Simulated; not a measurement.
# The cost of calculations on C3H4AlGa

C3H4AlGa has 9 atoms, and is taken here as neutral and with spin multiplicity 1. A run at the r²SCAN-D4/def2-SVP level (112 basis functions) finished in 9.4 s, on 2 threads of an Intel Xeon at 2.5 GHz (Skylake/Cascade Lake). Every run below took under ten seconds.

Neighbour distances include: Ga–C 2.23 Å, Al–C 2.04 Å, C–C 1.37 to 1.46 Å, Al–H 1.55 to 1.65 Å. Single points, run with an electronic-structure code. Hardware for each run: 2 threads of an Intel Xeon at 2.5 GHz (Skylake/Cascade Lake).

| Method | Basis | Energy (hartree) | Wall time | Notes |
| --- | --- | --- | --- | --- |
| r²SCAN-D4 | def2-SVP (112 functions) | −2283.34100 | 9.4 s | no search from other starts |
| HF | STO-3G (46 functions) | −2254.17740 | 8.2 s |  |

No ratio is drawn from the two times, since the runs differ in settings. A busy host probably lengthened the run of HF/STO-3G.

The r²SCAN-D4/def2-SVP run was launched with `dft run input.yaml --threads 2 --pin off --max-ram 4350MiB --events-out events.jsonl --progress --plain --runs-dir runs`.

Each time is the wall time of a single run on a shared host, where other jobs can slow it. The program was a development build of December 2026, and later builds may differ in speed. Unless noted, its times include a search for a lower state from other starts. The results hold for the settings shown, and need not be converged.
